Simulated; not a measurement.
# CH6NOS: results and run times by method

CH6NOS (SMILES [NH3+]CSO) has 10 atoms, and is taken here with a charge of +1 and with spin multiplicity 1. A run at the CCSD(T)/def2-SVP level (90 basis functions) took 5.7 s, on 1 thread of an Intel Xeon Platinum 8488C (Sapphire Rapids). Every run below took under ten seconds.

Neighbour distances include: S–O 1.69 Å, C–S 1.81 Å, C–N 1.52 Å, O–H 0.98 Å. Single points, computed with an electronic-structure code. Hardware for each run: 1 thread of an Intel Xeon Platinum 8488C (Sapphire Rapids).

| Method | Basis | Energy (hartree) | Correlation energy (hartree) | HOMO–LUMO gap (eV) | Wall time | Notes |
| --- | --- | --- | --- | --- | --- | --- |
| PBE0 | def2-TZVPD (214 functions) | −569.36335 | – | 6.22 | 8.1 s | also forces |
| MP2 | def2-TZVPP (219 functions) | −568.83271 | −0.80389 | – | 5.7 s | 8 frozen orbitals |
| CCSD(T) | def2-SVP (90 functions) | −568.37685 | −0.69931 | – | 5.7 s | 8 frozen orbitals |

No ratio to PBE0/def2-TZVPD is drawn for MP2/def2-TZVPP or CCSD(T)/def2-SVP, since the runs differ in settings.

Another geometry was used too. Neighbour distances include: S–O 1.66 Å, C–S 1.83 Å, C–N 1.49 Å, O–H 0.96 Å. Single point, computed with an electronic-structure code. Settings: def2-SVP (90 functions); no search from other starts. r²SCAN-D4 took 1.5 s on 1 thread of an Intel Xeon Platinum 8488C (Sapphire Rapids). Result: energy −569.22317 hartree.

The CCSD(T)/def2-SVP run was launched with `dft run input.yaml --threads 1 --pin off --max-ram 2610MiB --events-out events.jsonl --progress --plain --runs-dir runs`.

Times are wall-clock times, each measured once on a shared host, where other jobs can slow it. The times of the program are those of a development build of December 2026. Unless noted, its times include a search for a lower state from other starts. The results hold for the settings shown, and need not be converged.
